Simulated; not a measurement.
# The cost of calculations on As2S3

As2S3 has 5 atoms, and is taken here as neutral and with spin multiplicity 1. A run at the CCSD(T)/def2-TZVP level (207 basis functions) needed 2.1 min, on 4 threads of an Arm Neoverse V1, building on an earlier run.

Neighbour distances: As–As 2.45 Å, As–S 2.25 to 2.29 Å, S–S 2.10 Å. Single points, computed with an electronic-structure code. Settings: no search from other starts. Each one ran with 4 threads of an Arm Neoverse V1.

| Method | Basis | Energy (hartree) | Correlation energy (hartree) | HOMO–LUMO gap (eV) | Dipole (D) | Wall time | Notes |
| --- | --- | --- | --- | --- | --- | --- | --- |
| PBE-D4 | def2-TZVP (207 functions) | −5665.31426 | – | 2.04 | – | 2.2 s | started from an earlier run |
| r²SCAN-D4 | def2-TZVP (207 functions) | −5666.36995 | – | 2.33 | – | 6.0 s | started from an earlier run |
| HF | 6-31G (93 functions) | −5660.13098 | – | 9.16 | – | 0.90 s |  |
| CAM-B3LYP-D4 | def2-TZVP (207 functions) | −5666.72536 | – | 6.09 | – | 6.0 s | started from an earlier run |
| PBE0-D4 | def2-TZVP (207 functions) | −5665.51771 | – | 3.88 | 1.69 | 8.0 s | started from an earlier run; also forces |
| r²SCANh-D4 | def2-TZVP (207 functions) | −5666.34893 | – | 3.01 | – | 8.5 s | started from an earlier run |
| RPA@PBE | def2-TZVP (207 functions) | −5662.58647 | −1.58902 | – | – | 4.9 s | 33 frozen orbitals; started from an earlier run |
| CCSD(T) | def2-TZVP (207 functions) | −5662.20009 | −1.10970 | – | – | 2.1 min | 33 frozen orbitals; started from an earlier run |

No ratio to PBE-D4/def2-TZVP is drawn for the higher levels, because of different settings or a start from an earlier run.

The CCSD(T)/def2-TZVP run was launched with `dft run in.yaml --threads 4 --pin off --events-out ev --progress --plain --max-ram 4787MiB`.

Times are wall-clock times, each measured once on a shared host, where other jobs can slow it. The times of the program are those of a development build of December 2026. Results belong to these settings; their convergence is not shown here.
